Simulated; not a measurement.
# What HF and r²SCAN cost for CH4NaSi

CH4NaSi (SMILES C[Si][NaH-]) has 7 atoms, and is taken here with a charge of −1 and with spin multiplicity 1. A run at the r²SCAN-D4/def2-SVPD level (94 basis functions) finished in 3.9 s, on 1 thread of an Arm Neoverse V2. Every run below took under ten seconds.

Neighbour distances: Na–Si 2.71 Å, Si–C 1.91 Å, Na–H 1.75 Å, C–H 1.09 to 1.10 Å. Single points, run with an electronic-structure code. Each run used 1 thread of an Arm Neoverse V2.

| Method | Basis | Energy (hartree) | Wall time | Notes |
| --- | --- | --- | --- | --- |
| r²SCAN-D4 | def2-SVPD (94 functions) | −491.93187 | 3.9 s | no search from other starts |
| HF | STO-3G (27 functions) | −484.77398 | 0.60 s |  |

No cost ratio is given, since the runs differ in settings.

The r²SCAN-D4/def2-SVPD run was launched with `dft run input.yaml --threads 1 --pin off --max-ram 2610MiB --events-out events.jsonl --progress --plain --runs-dir runs`.

Each time is the wall time of a single run on a shared host, where other jobs can slow it. The times of the program are those of a development build of December 2026. Unless noted, its times include a search for a lower state from other starts. Results belong to these settings; their convergence is not shown here.
